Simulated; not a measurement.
# What BLYP and CCSD(T) cost for CH3Cl2SV

CH3Cl2SV (SMILES [CH3][V](=[S])([Cl])[Cl]) has 8 atoms, and is taken here as neutral and with spin multiplicity 1. A run at the CCSD(T)/def2-TZVPP level (263 basis functions) finished in 3.4 min, on 4 threads of an AMD EPYC 9R45 (Zen 5). Every run below took under five minutes.

Neighbour distances: V–Cl 2.13 Å, V–S 1.98 Å, V–C 1.99 Å, C–H 1.09 Å. Single points, computed with an electronic-structure code. Each run used 4 threads of an AMD EPYC 9R45 (Zen 5).

| Method | Basis | Energy (hartree) | Correlation energy (hartree) | HOMO–LUMO gap (eV) | Dipole (D) | Wall time | Notes |
| --- | --- | --- | --- | --- | --- | --- | --- |
| BLYP-D4 | def2-TZVPP (263 functions) | −2302.76993 | – | 2.38 | – | 1.4 s |  |
| revPBE-D4 | def2-TZVPP (263 functions) | −2302.40896 | – | 2.43 | – | 1.4 s |  |
| B97M-V | def2-TZVPP (263 functions) | −2302.14954 | – | 2.82 | – | 4.7 s |  |
| r²SCAN-D4 | def2-TZVPP (263 functions) | −2302.59626 | – | 2.72 | 1.67 | 3.0 s | also forces |
| BHLYP-D4 | def2-TZVPP (263 functions) | −2302.59085 | – | 6.83 | – | 2.5 s |  |
| HSE06-D4 | def2-TZVPP (263 functions) | −2301.96784 | – | 3.81 | – | 2.4 s |  |
| PBE0-D4 | def2-TZVPP (263 functions) | −2302.00077 | – | 4.59 | – | 2.1 s |  |
| B2PLYP | def2-TZVPP (263 functions) | −2302.15286 | – | – | – | 4.9 s | 21 frozen orbitals |
| MP2 | def2-QZVPP (450 functions) | −2300.63461 | −1.50119 | – | – | 52 s | 21 frozen orbitals |
| RPA@PBE | def2-TZVPP (263 functions) | −2301.04386 | −2.08081 | – | – | 2.5 s | 21 frozen orbitals |
| CCSD(T) | def2-TZVPP (263 functions) | −2300.52623 | −1.44871 | – | – | 3.4 min | 21 frozen orbitals |

On like hardware and at like settings, B2PLYP/def2-TZVPP took about 3.6 times as long as BLYP-D4/def2-TZVPP, RPA@PBE/def2-TZVPP about 1.9 times and CCSD(T)/def2-TZVPP about 150 times. No ratio to BLYP-D4/def2-TZVPP is drawn for r²SCAN-D4/def2-TZVPP or MP2/def2-QZVPP, since the runs differ in settings.

The CCSD(T)/def2-TZVPP run was launched with `dft run in.yaml --threads 4 --pin off --events-out ev --progress --plain --max-ram 10444MiB`.

Each time is the wall time of a single run on a shared host, where other jobs can slow it. The times of the program are those of a development build of December 2026. Unless noted, its times include a search for a lower state from other starts. Results belong to these settings; their convergence is not shown here.
